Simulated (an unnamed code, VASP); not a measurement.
# How long does HSE06 take for CdSiSb2?

The system is a crystal of composition CdSiSb2. A run at the HSE06 level (8 atoms, 4×4×4 k mesh) took 2.9 min in the unnamed code, on one NVIDIA H100 GPU and 2 threads of an AMD EPYC 7R13 (Zen 3).

Cell: 8 atoms, space group R3m, edges of 14.632 Å, angles of 17.6°, 31.10 Å³ per atom. Single points with forces, stress and bands on a path, computed with the unnamed code. Settings: no spin polarisation.

| Method | Basis | k mesh | Gap (eV) | Pressure (GPa) | Largest force (eV/Å) | Wall time | Hardware | Notes |
| --- | --- | --- | --- | --- | --- | --- | --- | --- |
| PBE | PAW, 420 eV | 6×6×6 | none | 1.3 | 0.140 | 44 s | 2 threads, AMD EPYC 7R13 (Zen 3) |  |
| r²SCAN | PAW, 500 eV | 6×6×6 | none | 0.0 | 0.001 | 61 s | 2 threads, AMD EPYC 7R13 (Zen 3) | also fields on a grid |
| HSE06 | PAW, 420 eV | 4×4×4 | none | −0.4 | 0.257 | 2.9 min | 1 × NVIDIA H100 + 2 threads, AMD EPYC 7R13 (Zen 3) |  |

No ratio to PBE is drawn for r²SCAN or HSE06, since the runs differ in hardware or settings.

Another cell: 4 atoms, space group R3m, edges of 7.743 Å, angles of 33.2°, 31.05 Å³ per atom. Single points with forces and stress, computed with VASP 6.6.1. Settings: no spin polarisation.

| Method | Basis | k mesh | Gap (eV) | Pressure (GPa) | Largest force (eV/Å) | Hardware | Notes |
| --- | --- | --- | --- | --- | --- | --- | --- |
| PBE | PAW (Cd, Sb, Si), 500 eV | 4×4×4 | none | 1.6 | 0.303 | 1 MPI rank, Intel Xeon | also fields on a grid |
| r²SCAN | PAW (Cd, Sb, Si), 550 eV | 6×6×6 | none | 0.1 | 0.049 | 1 MPI rank, Intel Xeon |  |
| HSE06 | PAW (Cd, Sb, Si), 400 eV | 8×8×1 | none | −0.6 | 0.398 | 4 MPI ranks, Intel Xeon Platinum 8559C (Emerald Rapids) | symmetry off |

Starting cell: 4 atoms, space group R3m, edges of 7.696 Å, angles of 33.2°, 30.39 Å³ per atom. Relaxation of cell and atoms, computed with the unnamed code. Settings: plane waves to 500 eV with PAW; a 6×6×6 k mesh; no spin polarisation. r²SCAN+rVV10 took 36 s on 2 threads of an AMD EPYC 9R45 (Zen 5). Result: relaxed volume 30.57 Å³/atom, no gap.

The r²SCAN+rVV10 run was launched with `dft run input.yaml --threads 2 --pin off --max-ram 2211MiB --backend cpu --events-out ev --progress --plain --runs-dir out`.

Each time is the wall time of a single run on a host shared with other jobs, which makes it rough. Other jobs may have used the GPU too. The times of the unnamed code are those of a development build of December 2026. The 8×8×1 mesh is coarse. Results belong to these settings; their convergence is not shown here.
